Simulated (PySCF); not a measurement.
# C6H9N3: results and run times by method

C6H9N3 (SMILES C=CCn1cc(C)nn1) has 18 atoms, and is taken here as neutral and with spin multiplicity 1. An NMR calculation at the PBE0/IGLO-II level (252 basis functions) finished in 23 s in PySCF, on 1 thread of an Arm Neoverse V2.

Neighbour distances: N–N 1.28 to 1.33 Å, C–N 1.35 to 1.44 Å, C–C 1.32 to 1.50 Å, C–H 1.07 to 1.09 Å. NMR calculations with field gradients, computed with PySCF 2.14.0 (with in-house routines). Settings: density fitting. Hardware for each run: 1 thread of an Arm Neoverse V2.
- PBE0 (IGLO-II, 252 functions): 23 s; mean C shielding 87.3 ppm, mean H shielding 27.43 ppm, HOMO–LUMO gap 6.82 eV
- WP04 (STO-3G, 54 functions): 5.3 s; mean C shielding 146.1 ppm, mean H shielding 28.53 ppm, HOMO–LUMO gap 6.21 eV

No cost ratio is given, since the runs differ in settings.

Each time is the wall time of a single run on a host shared with other jobs, which makes it rough. Results belong to these settings; their convergence is not shown here.
